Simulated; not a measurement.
# CH2LiO at 6 levels of theory: results, times and hardware

CH2LiO has 5 atoms, and is taken here as neutral and with spin multiplicity 2. A run at the CCSD(T)/def2-TZVPP level (109 basis functions) needed 13 s, on 2 threads of an Arm Neoverse V2. Every run below took under a minute.

Neighbour distances: C–O 1.12 Å, H–H 0.75 Å. No bond of normal length joins Li, CO and H2, which come within 3.32 Å. Single points, run with an electronic-structure code. Settings: def2-TZVPP (109 functions); unrestricted. Each run used 2 threads of an Arm Neoverse V2.
- PBE-D4: 2.0 s; energy −121.86463 hartree
- r²SCAN-D4: 3.5 s; energy −121.95027 hartree
- B3LYP-D4: 1.4 s; energy −122.03782 hartree
- PBE0-D4: 1.6 s; energy −121.86844 hartree
- ωB97M-V: 6.5 s; energy −121.97115 hartree
- CCSD(T) (2 frozen orbitals): 13 s; energy −121.79876 hartree, correlation energy −0.44900 hartree

No ratio to PBE-D4 is drawn for the higher levels, because of different settings or searches for a lower state.

The CCSD(T) run was launched with `dft run in.yaml --threads 2 --pin off --events-out ev --progress --plain --max-ram 4352MiB`.

Each time is the wall time of a single run on a host shared with other jobs, which makes it rough. The times of the program are those of a development build of December 2026. Unless noted, its times include a search for a lower state from other starts. Results belong to these settings; their convergence is not shown here.
